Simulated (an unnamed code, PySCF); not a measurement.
C4H4S: results and run times by method

C4H4S (SMILES C=CC=C=S) has 9 atoms, and is taken here as neutral and with spin multiplicity 1. A run at the CCSD(T)/def2-SVP level (94 basis functions) finished in 7.8 s in the unnamed code, on 2 threads of an Arm Neoverse V1.

Neighbour distances: C–S 1.56 Å, C–C 1.32 to 1.45 Å, C–H 1.09 to 1.10 Å. Single points, run with the unnamed code. Hardware for each run: 2 threads of an Arm Neoverse V1.

Method   Basis                       Energy (hartree)  Correlation energy (hartree)  Wall time  Notes
MP2      def2-TZVPP (222 functions)  −552.12538        −0.79757                      7.5 s      9 frozen orbitals
CCSD(T)  def2-SVP (94 functions)     −551.73816        −0.72074                      7.8 s      9 frozen orbitals

No cost ratio is given, since the runs differ in settings.

Another geometry was used too. Neighbour distances: C–S 1.55 Å, C–C 1.31 to 1.45 Å, C–H 1.08 Å. NMR calculation with field gradients, computed with PySCF 2.14.0 (with in-house routines). Settings: pcSseg-1 (112 functions); density fitting; PBE0. Result: mean C shielding 33.4 ppm, mean H shielding 26.01 ppm, HOMO–LUMO gap 3.86 eV.

Another geometry was used too. Neighbour distances: C–S 1.56 Å, C–C 1.31 to 1.45 Å, C–H 1.08 Å. Single point, run with the unnamed code. Settings: def2-SVP (94 functions); no search from other starts. r²SCAN-D4 took 1.4 s on 2 threads of an Arm Neoverse V1. Result: energy −552.59620 hartree.

The CCSD(T)/def2-SVP run was launched with:
    dft run input.yaml --threads 2 --pin off --max-ram 4350MiB --events-out events.jsonl --progress --plain --runs-dir runs

Each time is the wall time of a single run on a host shared with other jobs, which makes it rough. The times of the unnamed code are those of a development build of December 2026. Unless noted, its times include a search for a lower state from other starts. The results hold for the settings shown, and need not be converged.
